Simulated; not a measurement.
# The cost of calculations on BH4SF

BH4SF has 7 atoms, and is taken here as neutral and with spin multiplicity 1. A geometry optimisation at the B3LYP/def2-SVP level (66 basis functions) took 70 s, on 1 thread of an Intel Xeon Platinum 8259CL (Cascade Lake). Every run below took under five minutes.

Neighbour distances at the start include: B–S 1.86 Å, B–F 1.32 Å, S–H 1.35 Å, B–H 1.20 Å. No bond of normal length joins BH2SF and H2, which come within 2.24 Å. Geometry optimisation, run with an electronic-structure code. Settings: def2-SVP (66 functions). B3LYP took 70 s on 1 thread of an Intel Xeon Platinum 8259CL (Cascade Lake). Result: energy −525.14001 hartree, dipole 0.60 D.

Neighbour distances at the start include: B–S 1.86 Å, B–F 1.33 Å, S–H 1.36 Å, B–H 1.21 Å. No bond of normal length joins BH2SF and H2, which come within 2.22 Å. Geometry optimisation, run with an electronic-structure code. Settings: def2-SVP (66 functions). PBE-D4 took 45 s on 1 thread of an Arm Neoverse V1. Result: energy −524.79641 hartree, dipole 0.73 D.

The B3LYP run was launched with `dft run input.yaml --threads 1 --pin off --max-ram 2048MiB --backend cpu --events-out ev --progress --plain --runs-dir out`.

Times are wall-clock times, each measured once on a shared host, where other jobs can slow it. The times of the program are those of a development build of December 2026. Unless noted, its times include a search for a lower state from other starts. The results hold for the settings shown, and need not be converged.
